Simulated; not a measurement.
# How long does CCSD(T) take for CFISi?

CFISi has 4 atoms, and is taken here as neutral and with spin multiplicity 1. A run at the CCSD(T)/def2-TZVPP level (154 basis functions) finished in 84 s, on 1 thread of an Intel Xeon at 2.5 GHz (Skylake/Cascade Lake).

Neighbour distances: Si–I 2.84 Å, C–I 2.30 Å, Si–C 1.73 Å, C–F 1.30 Å. Single points, computed with an electronic-structure code. Settings: core potential. Each run used 1 thread of an Intel Xeon at 2.5 GHz (Skylake/Cascade Lake).
- PBE0 (def2-TZVPD, 179 functions; also forces): 20 s; energy −724.87199 hartree, HOMO–LUMO gap 3.75 eV, dipole 0.75 D
- CCSD(T) (def2-TZVPP, 154 functions; 11 frozen orbitals): 84 s; energy −723.86906 hartree, correlation energy −1.02015 hartree

No ratio is drawn from the two times, since the runs differ in settings.

The CCSD(T)/def2-TZVPP run was launched with `dft run input.yaml --threads 1 --pin off --max-ram 2610MiB --events-out events.jsonl --progress --plain --runs-dir runs`.

Each time is the wall time of a single run on a shared host, where other jobs can slow it. The times of the program are those of a development build of December 2026. Unless noted, its times include a search for a lower state from other starts. The results hold for the settings shown, and need not be converged.
